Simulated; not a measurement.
# Timings for TaH3SO3: PBE, PBE0 and more

TaH3SO3 has 8 atoms, and is taken here with a charge of +1 and with spin multiplicity 2. A run at the PBE0-D4/def2-TZVP level (188 basis functions) finished in 69 s, on 4 threads of an Arm Neoverse V2, building on an earlier run. Every run below took under five minutes.

Neighbour distances: Ta–S 2.19 Å, Ta–O 1.91 Å, O–H 0.97 Å. Single points, computed with an electronic-structure code. Settings: def2-TZVP (188 functions); unrestricted; no search from other starts; core potential; started from an earlier run. Each one ran with 4 threads of an Arm Neoverse V2.

| Method | Energy (hartree) | Wall time |
| --- | --- | --- |
| PBE-D4 | −682.34410 | 13 s |
| r²SCAN-D4 | −682.60478 | 47 s |
| PBE0-D4 | −682.31152 | 69 s |

No ratio to PBE-D4 is drawn for r²SCAN-D4 or PBE0-D4, because of a start from an earlier run.

The PBE0-D4 run was launched with `dft run in.yaml --threads 4 --pin off --events-out ev --progress --plain --max-ram 3916MiB`.

Times are wall-clock times, each measured once on a shared host, where other jobs can slow it. The program was a development build of December 2026, and later builds may differ in speed. The results hold for the settings shown, and need not be converged.
